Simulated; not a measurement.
# Timings for CHGeO: PBE, CCSDT(Q) and more

CHGeO has 4 atoms, and is taken here with a charge of +1 and with spin multiplicity 3, which need not be its ground state. A run at the CCSDT(Q)/cc-pVDZ level (60 basis functions) needed 2.1 min, on 1 thread of an Arm Neoverse V2. Every run below took under five minutes.

Neighbour distances: Ge–C 1.77 Å, C–O 1.29 Å, O–H 0.97 Å. Single points, computed with an electronic-structure code.

| Method | Basis | Energy (hartree) | Correlation energy (hartree) | Wall time | Hardware | Notes |
| --- | --- | --- | --- | --- | --- | --- |
| PBE | cc-pVDZ (60 functions) | −2190.07181 | – | 1.5 s | 1 thread, Arm Neoverse V2 | unrestricted |
| B97M-V | cc-pVDZ (60 functions) | −2190.09003 | – | 7.0 s | 1 thread, Arm Neoverse V2 | unrestricted |
| r²SCAN | cc-pVDZ (60 functions) | −2190.43567 | – | 3.9 s | 1 thread, Arm Neoverse V2 | unrestricted |
| HF | cc-pVDZ (60 functions) | −2188.29604 | – | 0.99 s | 1 thread, Arm Neoverse V2 | unrestricted |
| B3LYP | cc-pVDZ (60 functions) | −2190.55172 | – | 2.3 s | 1 thread, Arm Neoverse V2 | unrestricted |
| PBE0 | cc-pVDZ (60 functions) | −2190.11814 | – | 2.3 s | 1 thread, Arm Neoverse V2 | unrestricted |
| ωB97M-V | cc-pVDZ (60 functions) | −2190.36010 | – | 11 s | 1 thread, Arm Neoverse V2 | unrestricted |
| B2PLYP | cc-pVDZ (60 functions) | −2189.98746 | – | 2.8 s | 1 thread, Arm Neoverse V2 | 16 frozen orbitals; unrestricted |
| MP2 | cc-pVDZ (60 functions) | −2188.62973 | −0.33964 | 2.5 s | 1 thread, Arm Neoverse V2 | 16 frozen orbitals; restricted open-shell |
| RPA@PBE | cc-pVDZ (60 functions) | −2188.81508 | −0.56066 | 2.5 s | 1 thread, Arm Neoverse V2 | 16 frozen orbitals; unrestricted |
| CCSD(T) | cc-pVDZ (60 functions) | −2188.66955 | −0.37351 | 5.0 s | 1 thread, Arm Neoverse V2 | 16 frozen orbitals; unrestricted |
| CCSD(T) | cc-pVTZ (117 functions) | −2188.85998 | −0.45686 | 12 s | 1 × NVIDIA H100 + 2 threads, AMD EPYC 7R13 (Zen 3) | 16 frozen orbitals; unrestricted; also forces |
| CCSDT(Q) | cc-pVDZ (60 functions) | −2188.67212 | −0.37608 | 2.1 min | 1 thread, Arm Neoverse V2 | 16 frozen orbitals; unrestricted |

No ratio to PBE/cc-pVDZ is drawn for the higher levels, because of different hardware or settings or searches for a lower state. CCSDT(Q)/cc-pVDZ lies 2.57 millihartree below CCSD(T)/cc-pVDZ.

The CCSDT(Q)/cc-pVDZ run was launched with `dft run in.yaml --threads 1 --pin off --events-out ev --progress --plain --max-ram 2393MiB`.

Each time is the wall time of a single run on a shared host, where other jobs can slow it. Other jobs may have used the GPU too. The times of the program are those of a development build of December 2026. Unless noted, its times include a search for a lower state from other starts. The results hold for the settings shown, and need not be converged.
